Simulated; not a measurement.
# C5H4ClF: results and run times by method

C5H4ClF (SMILES FC1=CC(Cl)C=C1) has 11 atoms, and is taken here as neutral and with spin multiplicity 1. A run at the CCSD(T)/def2-SVP level (122 basis functions) took 33 s, on 2 threads of an AMD EPYC 7R43 (Zen 3). Every run below took under a minute.

Neighbour distances: C–Cl 1.82 Å, C–F 1.33 Å, C–C 1.35 to 1.51 Å, C–H 1.09 to 1.10 Å. Single points, run with an electronic-structure code. Hardware for each run: 2 threads of an AMD EPYC 7R43 (Zen 3).

| Method | Basis | Energy (hartree) | Correlation energy (hartree) | Wall time | Notes |
| --- | --- | --- | --- | --- | --- |
| MP2 | def2-TZVPP (284 functions) | −751.90346 | −1.22126 | 19 s | 11 frozen orbitals |
| CCSD(T) | def2-SVP (122 functions) | −751.23332 | −1.04852 | 33 s | 11 frozen orbitals |

No cost ratio is given, since the runs differ in settings.

Another geometry was used too. Neighbour distances: C–Cl 1.79 Å, C–F 1.33 Å, C–C 1.34 to 1.50 Å, C–H 1.07 to 1.09 Å. Single point, run with an electronic-structure code. Settings: def2-SVP (122 functions); no search from other starts. r²SCAN-D4 took 3.9 s on 2 threads of an AMD EPYC 7R43 (Zen 3). Result: energy −752.38337 hartree.

The CCSD(T)/def2-SVP run was launched with `dft run input.yaml --threads 2 --pin off --max-ram 4350MiB --events-out events.jsonl --progress --plain --runs-dir runs`.

Each time is the wall time of a single run on a shared host, where other jobs can slow it. The times of the program are those of a development build of December 2026. Unless noted, its times include a search for a lower state from other starts. Results belong to these settings; their convergence is not shown here.
